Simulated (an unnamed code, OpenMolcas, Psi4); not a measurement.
# How long does CCSD(T) take for GaH2OF?

GaH2OF has 5 atoms, and is taken here with a charge of +1 and with spin multiplicity 2. A run at the CCSD(T)/cc-pVDZ level (65 basis functions) needed 19 s in the unnamed code, on 1 thread of an Intel Xeon 6975P-C (Granite Rapids).

Neighbour distances: Ga–F 1.75 Å, Ga–O 1.77 Å, Ga–H 1.54 Å, O–H 0.96 Å. Single points, run with the unnamed code. Settings: cc-pVDZ (65 functions); unrestricted. Each run used 1 thread of an Intel Xeon 6975P-C (Granite Rapids).

| Method | Energy (hartree) | Correlation energy (hartree) | Wall time | Notes |
| --- | --- | --- | --- | --- |
| BLYP | −2100.79174 | – | 7.2 s |  |
| PBE | −2100.27208 | – | 7.8 s |  |
| r²SCAN | −2100.64492 | – | 36 s |  |
| HF | −2098.36715 | – | 4.8 s |  |
| B3LYP | −2100.77573 | – | 12 s |  |
| PBE0 | −2100.29544 | – | 12 s |  |
| ωB97M-V | −2100.56368 | – | 78 s |  |
| B2PLYP | −2100.17426 | – | 15 s | 11 frozen orbitals |
| MP2 | −2098.77712 | −0.40997 | 5.7 s | 11 frozen orbitals |
| RPA@PBE | −2099.01127 | −0.75561 | 11 s | 11 frozen orbitals |
| CCSD(T) | −2098.80886 | −0.44171 | 19 s | 11 frozen orbitals |

No ratio to PBE is drawn for the higher levels, because of different settings or searches for a lower state. MP2 gives 93 % of the correlation energy of CCSD(T).

The geometry is the same as above. Single points, run with Psi4 1.11. Settings: cc-pVDZ (65 functions); unrestricted.

| Method | Energy (hartree) | Correlation energy (hartree) | Hardware | Notes |
| --- | --- | --- | --- | --- |
| PBE | −2100.27188 | – | 1 thread, Intel Xeon Platinum 8259CL (Cascade Lake) | also forces |
| r²SCAN | −2100.64488 | – | 1 thread, Intel Xeon Platinum 8259CL (Cascade Lake) | also forces |
| HF | −2098.36715 | – | 1 thread, Intel Xeon at 2.6 GHz (Ice Lake) | also forces |
| B3LYP | −2100.76827 | – | 1 thread, Intel Xeon Platinum 8259CL (Cascade Lake) |  |
| B2PLYP | −2100.17427 | – | 1 thread, AMD EPYC 7R43 (Zen 3) | 11 frozen orbitals; density fitting for correlation |
| MP2 | −2098.77712 | −0.40997 | 1 thread, Intel Xeon at 2.6 GHz (Ice Lake) | 11 frozen orbitals |
| MP3 | −2098.78876 | −0.42161 | 1 thread, AMD EPYC 7R43 (Zen 3) | 11 frozen orbitals |
| CCSD | −2098.80027 | −0.43311 | 1 thread, Intel Xeon at 2.6 GHz (Ice Lake) | 11 frozen orbitals |

MP2 gives 95 % of the correlation energy of CCSD.

The geometry is the same as above. Single points, run with OpenMolcas 26.06. Settings: cc-pVDZ (65 functions); unrestricted. Hardware for each run: 1 thread of an Arm Neoverse V1.

| Method | Energy (hartree) |
| --- | --- |
| PBE | −2100.27207 |
| TPSS | −2100.73962 |
| B3LYP | −2100.77573 |

The CCSD(T) run was launched with `dft run in.yaml --threads 1 --pin off --max-ram 3480MiB --events-out events.jsonl --progress --plain --runs-dir runs`.

Each time is the wall time of a single run on a shared host, where other jobs can slow it. The times of the unnamed code are those of a development build of December 2026. Unless noted, its times include a search for a lower state from other starts. Results belong to these settings; their convergence is not shown here.
